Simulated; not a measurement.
# MgGa16N16: results and run times by method

The system is a supercell of composition MgGa16N16 with a charge of +2 per cell. A run at the HSE06 level (33 atoms, 1×1×1 shifted k mesh) finished in 8.6 s, on one NVIDIA H100 GPU and 4 threads of an AMD EPYC 7R13 (Zen 3). Every run below took under a minute.

Cell: 33 atoms, edges of 6.365, 6.365 and 10.371 Å, angles of 90°, 90° and 120°, 11.03 Å³ per atom. Single points with forces, populations and analysis of states, run with an electronic-structure code. Settings: a 1×1×1 shifted k mesh; no spin polarisation; symmetry off.
- r²SCAN (plane waves to 500 eV with PAW): 14 s on 4 threads of an AMD EPYC 7R13 (Zen 3); gap 5.04 eV, largest force 0.096 eV/Å
- HSE06 (plane waves to 420 eV with PAW): 8.6 s on one NVIDIA H100 GPU and 4 threads of an AMD EPYC 7R13 (Zen 3); gap 6.02 eV, largest force 0.147 eV/Å

No ratio is drawn from the two times, since the runs differ in hardware and settings. At one k point in this cell, the results of HSE06 may be off.

The HSE06 run was launched with `dft run in.yaml --threads 4 --pin off --max-ram 42750MiB --runs-dir r --events-out ev --progress --plain --backend cuda --devices 0, --max-vram 37GiB`.

Times are wall-clock times, each measured once on a shared host, where other jobs can slow it. Other jobs may have used the GPU too. The program was a development build of December 2026, and later builds may differ in speed. Gaps lie between the cell's highest filled and lowest empty level on the k mesh. The 1×1×1 mesh is coarse, and a denser one would cost more. The results hold for the settings shown, and need not be converged.
